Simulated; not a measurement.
# Cu27 at 2 levels of theory: results, times and hardware

The system is a slab of composition Cu27. A run at the r²SCAN level (27 atoms, 4×4×1 k mesh) finished in 26 s, on 8 threads of an Intel Xeon Platinum 8488C (Sapphire Rapids). Every run below took under a minute.

Cell: 27 atoms, edges of 7.669, 7.669 and 22.174 Å, angles of 90°, 90° and 60°. Single points with forces, run with an electronic-structure code. Settings: a 4×4×1 k mesh; no spin polarisation. Each one ran with 8 threads of an Intel Xeon Platinum 8488C (Sapphire Rapids).
- PBE (plane waves to 420 eV with PAW): 12 s; no gap, largest force 0.143 eV/Å
- r²SCAN (plane waves to 500 eV with PAW): 26 s; no gap, largest force 0.126 eV/Å

No ratio is drawn from the two times, since the runs differ in settings.

The r²SCAN run was launched with `dft run input.yaml --threads 8 --pin off --max-ram 15360MiB --backend cpu --events-out ev --progress --plain --runs-dir out`.

Times are wall-clock times, each measured once on a host shared with other jobs, which makes it rough. The times of the program are those of a development build of December 2026. The results hold for the settings shown, and need not be converged.
